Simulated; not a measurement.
# The cost of calculations on CH7FSSi2

CH7FSSi2 (SMILES CS[SiH2][SiH2]F) has 12 atoms, and is taken here as neutral and with spin multiplicity 1. A run at the PBE0/def2-QZVP level (534 basis functions) finished in 19 s, on 4 threads of an Arm Neoverse V2. Every run below took under a minute.

Neighbour distances include: Si–S 2.15 Å, Si–Si 2.31 Å, Si–F 1.62 Å, C–S 1.82 Å. Single points, computed with an electronic-structure code. Hardware for each run: 2 threads of an Intel Xeon at 2.7 GHz.

| Method | Basis | Energy (hartree) | Wall time | Notes |
| --- | --- | --- | --- | --- |
| r²SCAN-D4 | def2-SVP (117 functions) | −1118.83527 | 2.3 s | no search from other starts |
| HF | STO-3G (44 functions) | −1103.95278 | 0.41 s |  |

No cost ratio is given, since the runs differ in settings.

Another geometry was used too. Neighbour distances include: Si–S 2.15 Å, Si–Si 2.31 Å, Si–F 1.61 Å, C–S 1.82 Å. Single point with forces, computed with an electronic-structure code. Settings: def2-QZVP (534 functions). PBE0 took 19 s on 4 threads of an Arm Neoverse V2. Result: energy −1119.01315 hartree, HOMO–LUMO gap 5.84 eV, dipole 2.32 D.

The PBE0/def2-QZVP run was launched with `dft run input.yaml --threads 4 --pin off --max-ram 10800MiB --backend cpu --events-out ev --progress --plain --runs-dir out`.

Each time is the wall time of a single run on a shared host, where other jobs can slow it. The times of the program are those of a development build of December 2026. Unless noted, its times include a search for a lower state from other starts. The results hold for the settings shown, and need not be converged.
